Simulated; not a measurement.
The cost of calculations on C22H20Hf

C22H20Hf has 43 atoms, and is taken here as neutral and with spin multiplicity 3, which need not be its ground state. A run at the PBE0-D4/def2-TZVP level (842 basis functions) needed 14 s, on one NVIDIA H100 GPU and 2 threads of an AMD EPYC 7R13 (Zen 3). Every run below took under a minute.

Neighbour distances: Hf–C 2.28 to 2.57 Å, C–C 1.40 to 1.43 Å, C–H 1.09 to 1.10 Å. Single points, run with an electronic-structure code. Settings: def2-TZVP (842 functions); unrestricted; no search from other starts; density fitting; core potential. Each run used one NVIDIA H100 GPU and 2 threads of an AMD EPYC 7R13 (Zen 3).

Method     Energy (hartree)  Wall time  Notes
PBE-D4     −897.59157        19 s       started from an earlier run
r²SCAN-D4  −898.17809        25 s       started from an earlier run
PBE0-D4    −897.62953        14 s

No ratio to PBE-D4 is drawn for r²SCAN-D4 or PBE0-D4, because of different settings or a start from an earlier run.

The PBE0-D4 run was launched with:
    dft run in.yaml --threads 2 --pin off --events-out ev --progress --plain --max-ram 32768MiB --backend cuda --devices 0, --max-vram 18GiB

Each time is the wall time of a single run on a host shared with other jobs, which makes it rough. Other jobs may have used the GPU too. The times of the program are those of a development build of December 2026. The results hold for the settings shown, and need not be converged.
